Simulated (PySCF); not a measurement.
# The cost of calculations on C3H6O2Si

C3H6O2Si (SMILES O=CC=CO[SiH3]) has 12 atoms, and is taken here as neutral and with spin multiplicity 1. An NMR calculation at the B3LYP/pcSseg-1 level (139 basis functions) finished in 9.9 s in PySCF, on 1 thread of an Intel Xeon Platinum 8488C (Sapphire Rapids).

Neighbour distances include: Si–O 1.69 Å, C–O 1.21 to 1.33 Å, C–C 1.35 to 1.46 Å, Si–H 1.48 to 1.49 Å. NMR calculations, computed with PySCF 2.14.0 (with in-house routines). Settings: pcSseg-1 (139 functions); density fitting. Hardware for each run: 1 thread of an Intel Xeon Platinum 8488C (Sapphire Rapids).
- KT3: 16 s; mean C shielding 38.1 ppm, mean H shielding 25.16 ppm, HOMO–LUMO gap 3.38 eV
- PBE: 16 s; mean C shielding 25.0 ppm, mean H shielding 24.79 ppm, HOMO–LUMO gap 3.12 eV
- B3LYP: 9.9 s; mean C shielding 21.4 ppm, mean H shielding 25.14 ppm, HOMO–LUMO gap 5.29 eV
- LC-ωPBE: 18 s; mean C shielding 25.7 ppm, mean H shielding 25.05 ppm, HOMO–LUMO gap 10.69 eV
- PBE0: 9.9 s; mean C shielding 26.9 ppm, mean H shielding 24.94 ppm, HOMO–LUMO gap 5.77 eV

With matching settings and hardware, PBE0 took about 0.64 times as long as PBE. A ratio under one can come from fewer iterations or a quieter host.

Each time is the wall time of a single run on a shared host, where other jobs can slow it. Results belong to these settings; their convergence is not shown here.
